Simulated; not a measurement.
# C3FeO3 at 7 levels of theory: results, times and hardware

C3FeO3 has 7 atoms, and is taken here as neutral and with spin multiplicity 3, which need not be its ground state. A run at the MP2/def2-QZVPP level (442 basis functions) needed 2.4 min, on one NVIDIA H100 GPU and 1 thread of an AMD EPYC 7R13 (Zen 3). Every run below took under five minutes.

Neighbour distances: Fe–C 1.80 to 1.84 Å, C–O 1.14 to 1.15 Å. Single points, run with an electronic-structure code. Settings: unrestricted.

| Method | Basis | Energy (hartree) | Correlation energy (hartree) | Wall time | Hardware | Notes |
| --- | --- | --- | --- | --- | --- | --- |
| PBE | def2-SVP (115 functions) | −1602.74356 | – | 15 s | 1 thread, AMD EPYC 7R13 (Zen 3) |  |
| r²SCAN | def2-SVP (115 functions) | −1603.13283 | – | 22 s | 1 thread, AMD EPYC 7R13 (Zen 3) |  |
| B3LYP | def2-SVP (115 functions) | −1603.32368 | – | 13 s | 1 thread, AMD EPYC 7R13 (Zen 3) |  |
| PBE0 | def2-SVP (115 functions) | −1602.68413 | – | 16 s | 1 thread, AMD EPYC 7R13 (Zen 3) |  |
| ωB97M-V | def2-SVP (115 functions) | −1603.11660 | – | 63 s | 1 thread, AMD EPYC 7R13 (Zen 3) |  |
| B2PLYP | def2-SVP (115 functions) | −1602.71115 | – | 43 s | 1 thread, AMD EPYC 7R13 (Zen 3) | 15 frozen orbitals |
| MP2 | def2-QZVPP (442 functions) | −1602.18578 | −1.47664 | 2.4 min | 1 × NVIDIA H100 + 1 thread, AMD EPYC 7R13 (Zen 3) | 15 frozen orbitals |

No ratio to PBE/def2-SVP is drawn for the higher levels, because of different hardware or settings or searches for a lower state. ⟨S²⟩ of the unrestricted determinant reaches 3.34, against 2.00 for a pure spin state.

Neighbour distances at the start: Fe–C 1.77 to 1.80 Å, C–O 1.14 to 1.15 Å. Geometry optimisation, run with an electronic-structure code. Settings: def2-SVP (115 functions); unrestricted. PBE0 took 24 s on one NVIDIA H100 GPU and 1 thread of an AMD EPYC 7R13 (Zen 3). Result: energy −1602.68413 hartree, dipole 1.40 D.

The MP2/def2-QZVPP run was launched with `dft run in.yaml --threads 1 --pin off --events-out ev --progress --plain --max-ram 24576MiB --backend cuda --devices 0, --max-vram 18GiB`.

Each time is the wall time of a single run on a host shared with other jobs, which makes it rough. Other jobs may have used the GPU too. The times of the program are those of a development build of December 2026. Unless noted, its times include a search for a lower state from other starts. Results belong to these settings; their convergence is not shown here.
